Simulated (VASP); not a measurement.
ThSc3 at 3 levels of theory: results, times and hardware

The system is a crystal of composition ThSc3. A run at the r²SCAN level (4 atoms, 10×10×10 k mesh) finished in 54 min in VASP, with 1 MPI rank on an AMD EPYC (Zen 5).

Cell: 4 atoms, space group I4/mmm, edges of 5.717 Å, angles of 130.2°, 130.2° and 73.1°, 26.62 Å³ per atom. Single points with forces and stress, run with VASP 6.6.1. Settings: a 10×10×10 k mesh; no spin polarisation.

Method  Basis                    Gap (eV)  Pressure (GPa)  Wall time  Hardware                      Notes
LDA     PAW (Sc_sv, Th), 500 eV  none      −4.7            8.0 min    1 MPI rank, Intel Xeon
PBE     PAW (Sc_sv, Th), 500 eV  none      0.0             7.2 min    1 MPI rank, AMD EPYC (Zen 5)
r²SCAN  PAW (Sc_sv, Th), 800 eV  none      0.3             54 min     1 MPI rank, AMD EPYC (Zen 5)  also fields on a grid

No ratio to PBE is drawn for r²SCAN, since the runs differ in settings. The time of r²SCAN includes a first step with PBE, which took 12 min.

Each step of the r²SCAN run was launched with:
    mpirun -np 1 vasp_std > vasp.out

Times are wall-clock times, each measured once on a host shared with other jobs, which makes it rough. Results belong to these settings; their convergence is not shown here.
